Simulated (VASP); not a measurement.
# How long does HSE06 take for Ga3Si10As3?

The system is an interface cell of composition Ga3Si10As3. A run at the HSE06 level (16 atoms, 4×3×1 k mesh) finished in 16 min in VASP, on one NVIDIA H100 GPU and 4 MPI ranks on an AMD EPYC 7R13 (Zen 3).

Cell: 16 atoms, edges of 4.002, 5.660 and 15.436 Å, angles of 90°. Single points with forces and stress, run with VASP 6.6.1. Settings: plane waves to 400 eV with PAW (As, Ga_d, Si); no spin polarisation.
- PBEsol (6×4×2 mesh): 7.9 min with 1 MPI rank on an Intel Xeon; gap 0.23 eV, largest force 0.036 eV/Å
- HSE06 (4×3×1 mesh; PRECFOCK = Fast; also fields on a grid): 16 min on one NVIDIA H100 GPU and 4 MPI ranks on an AMD EPYC 7R13 (Zen 3); gap 0.92 eV, largest force 0.097 eV/Å

No ratio is drawn from the two times, since the runs differ in hardware and settings. The time of HSE06 includes a first step with PBE, which took 53 s. A busy host probably lengthened the run of HSE06.

Each step of the HSE06 run was launched with `mpirun -np 4 vasp_std > vasp.out`.

Each time is the wall time of a single run on a shared host, where other jobs can slow it. Other jobs may have used the GPU too. Gaps lie between the cell's highest filled and lowest empty level on the k mesh. The results hold for the settings shown, and need not be converged.
